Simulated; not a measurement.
How long does HSE06 take for Ca8Ti6Sb2O24?

The system is a supercell of composition Ca8Ti6Sb2O24. A run at the HSE06 level (40 atoms, 1×1×1 shifted k mesh) took 51 s, on 8 threads of an Intel Xeon 6975P-C (Granite Rapids). Every run below took under a minute.

Starting cell: 40 atoms, edges of 7.683 Å, angles of 90°, 11.34 Å³ per atom. Relaxation of the atoms, computed with an electronic-structure code. Further output: populations and fields on a grid. Settings: plane waves to 420 eV with PAW; a 1×1×1 shifted k mesh; no spin polarisation; symmetry off. PBEsol took 50 s on 8 threads of an Intel Xeon Platinum 8488C (Sapphire Rapids). Result: gap 0.66 eV.

Cell: 40 atoms, edges of 7.683 Å, angles of 90°, 11.34 Å³ per atom. Its atoms' positions may differ from those above. Single point with forces, populations and analysis of states, run with an electronic-structure code. Settings: plane waves to 420 eV with PAW; a 1×1×1 shifted k mesh; no spin polarisation; symmetry off. HSE06 took 51 s on 8 threads of an Intel Xeon 6975P-C (Granite Rapids). Result: gap 0.57 eV, largest force 0.485 eV/Å.

At one k point in this cell, the results of HSE06 may be off.

The HSE06 run was launched with:
    dft run in.yaml --threads 8 --pin off --max-ram 13300MiB --runs-dir r --events-out ev --progress --plain

Each time is the wall time of a single run on a host shared with other jobs, which makes it rough. The program was a development build of December 2026, and later builds may differ in speed. Gaps lie between the cell's highest filled and lowest empty level on the k mesh. The 1×1×1 mesh is coarse, and a denser one would cost more. Results belong to these settings; their convergence is not shown here.
